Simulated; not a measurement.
# CH5GaMgSe: results and run times by method

CH5GaMgSe (SMILES C[Se][Ga+][MgH2-]) has 9 atoms, and is taken here as neutral and with spin multiplicity 1. A run at the r²SCAN-D4/def2-SVP level (121 basis functions) took 2.7 s, on 2 threads of an Arm Neoverse V2. Every run below took under ten seconds.

Neighbour distances include: Ga–Se 2.53 Å, Mg–Ga 2.85 Å, C–Se 1.99 Å, Mg–H 1.62 Å. Single points, run with an electronic-structure code. Hardware for each run: 2 threads of an Arm Neoverse V2.

| Method | Basis | Energy (hartree) | Wall time | Notes |
| --- | --- | --- | --- | --- |
| r²SCAN-D4 | def2-SVP (121 functions) | −4566.86600 | 2.7 s | no search from other starts |
| HF | STO-3G (55 functions) | −4511.77760 | 1.4 s |  |

No ratio is drawn from the two times, since the runs differ in settings.

The r²SCAN-D4/def2-SVP run was launched with `dft run input.yaml --threads 2 --pin off --max-ram 4350MiB --events-out events.jsonl --progress --plain --runs-dir runs`.

Times are wall-clock times, each measured once on a host shared with other jobs, which makes it rough. The times of the program are those of a development build of December 2026. Unless noted, its times include a search for a lower state from other starts. The results hold for the settings shown, and need not be converged.
